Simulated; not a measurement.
# The cost of calculations on AlSiN2H5

AlSiN2H5 (SMILES [NH2][Al]1[NH][SiH2]1) has 9 atoms, and is taken here as neutral and with spin multiplicity 1. A run at the CCSD(T)/def2-TZVPP level (216 basis functions) needed 70 s, on 2 threads of an Arm Neoverse V1. Every run below took under five minutes.

Neighbour distances include: Al–Si 2.29 Å, Si–N 1.76 Å, Al–N 1.76 to 1.77 Å, Si–H 1.49 Å. Single points, run with an electronic-structure code. Each run used 2 threads of an Arm Neoverse V1.

| Method | Basis | Energy (hartree) | Correlation energy (hartree) | HOMO–LUMO gap (eV) | Dipole (D) | Wall time | Notes |
| --- | --- | --- | --- | --- | --- | --- | --- |
| LDA | def2-TZVPP (216 functions) | −641.41964 | – | 3.59 | – | 1.6 s |  |
| BLYP-D4 | def2-TZVPP (216 functions) | −644.52314 | – | 3.66 | – | 2.6 s |  |
| B97M-V | def2-TZVPP (216 functions) | −644.39497 | – | 4.05 | – | 11 s |  |
| r²SCAN-D4 | def2-TZVPP (216 functions) | −644.43346 | – | 4.21 | 2.48 | 6.5 s | also forces |
| HSE06-D4 | def2-TZVPP (216 functions) | −644.16635 | – | 4.72 | – | 3.8 s |  |
| PBE0-D4 | def2-TZVPP (216 functions) | −644.18500 | – | 5.48 | – | 3.6 s |  |
| ωB97X-V | def2-TZVPP (216 functions) | −644.42133 | – | 9.59 | – | 11 s |  |
| B2PLYP | def2-TZVPP (216 functions) | −644.22233 | – | – | – | 6.5 s | 12 frozen orbitals |
| MP2 | aug-cc-pVDZ (145 functions) | −643.23317 | −0.52723 | – | – | 16 s | 12 frozen orbitals; also forces |
| RPA@PBE | def2-TZVPP (216 functions) | −643.75506 | −1.03597 | – | – | 8.5 s | 12 frozen orbitals |
| CCSD(T) | def2-TZVPP (216 functions) | −643.44837 | −0.67891 | – | – | 70 s | 12 frozen orbitals |

At the same numerical settings on the same kind of machine, B2PLYP/def2-TZVPP took about 4.1 times as long as LDA/def2-TZVPP, RPA@PBE/def2-TZVPP about 5.3 times and CCSD(T)/def2-TZVPP about 43 times. No ratio to LDA/def2-TZVPP is drawn for r²SCAN-D4/def2-TZVPP or MP2/aug-cc-pVDZ, since the runs differ in settings.

The CCSD(T)/def2-TZVPP run was launched with `dft run in.yaml --threads 2 --pin off --events-out ev --progress --plain --max-ram 4352MiB`.

Each time is the wall time of a single run on a host shared with other jobs, which makes it rough. The program was a development build of December 2026, and later builds may differ in speed. Unless noted, its times include a search for a lower state from other starts. The results hold for the settings shown, and need not be converged.
